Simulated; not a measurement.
# Timings for CH9NOSi: PBE, CCSD(T) and more

CH9NOSi has 13 atoms, and is taken here as neutral and with spin multiplicity 1. A run at the CCSD(T)/def2-TZVPP level (261 basis functions) finished in 3.3 min, on 4 threads of an Intel Xeon at 2.5 GHz.

Neighbour distances include: Si–O 1.65 Å, Si–N 1.70 Å, C–O 1.41 Å, Si–H 1.48 to 1.49 Å. No bond of normal length joins CH7NOSi and H2, which come within 2.51 Å. The geometry need not be a minimum. Single points, run with an electronic-structure code. Hardware for each run: 4 threads of an Intel Xeon at 2.5 GHz.

| Method | Basis | Energy (hartree) | Correlation energy (hartree) | HOMO–LUMO gap (eV) | Wall time | Notes |
| --- | --- | --- | --- | --- | --- | --- |
| BLYP-D4 | def2-TZVPP (261 functions) | −463.05531 | – | – | 5.5 s |  |
| PBE-D4 | def2-TZVPP (261 functions) | −462.74316 | – | – | 5.5 s |  |
| B97M-V | def2-TZVPP (261 functions) | −462.99854 | – | – | 14 s |  |
| r²SCAN-D4 | def2-TZVPP (261 functions) | −462.98439 | – | – | 8.0 s |  |
| HF | STO-3G (33 functions) | −455.80785 | – | – | 0.46 s |  |
| B3LYP-D4 | def2-TZVPP (261 functions) | −463.15484 | – | – | 6.5 s |  |
| PBE0-D4 | def2-TZVPP (261 functions) | −462.78739 | – | 8.32 | 7.5 s |  |
| ωB97M-V | def2-TZVPP (261 functions) | −462.99944 | – | – | 15 s |  |
| B2PLYP | def2-TZVPP (261 functions) | −462.85183 | – | – | 15 s | 8 frozen orbitals |
| MP2 | def2-QZVPP (511 functions) | −462.33967 | −0.84465 | – | 56 s | 8 frozen orbitals |
| RPA@PBE | def2-TZVPP (261 functions) | −462.75141 | −1.32599 | – | 15 s | 8 frozen orbitals |
| CCSD(T) | def2-TZVPP (261 functions) | −462.33757 | −0.86127 | – | 3.3 min | 8 frozen orbitals |

At the same numerical settings on the same kind of machine, B2PLYP/def2-TZVPP took about 2.6 times as long as PBE-D4/def2-TZVPP, RPA@PBE/def2-TZVPP about 2.6 times and CCSD(T)/def2-TZVPP about 36 times. No ratio to PBE-D4/def2-TZVPP is drawn for MP2/def2-QZVPP, since the runs differ in settings.

The CCSD(T)/def2-TZVPP run was launched with `dft run in.yaml --threads 4 --pin off --events-out ev --progress --plain --max-ram 9574MiB`.

Each time is the wall time of a single run on a shared host, where other jobs can slow it. The times of the program are those of a development build of December 2026. Unless noted, its times include a search for a lower state from other starts. The results hold for the settings shown, and need not be converged.
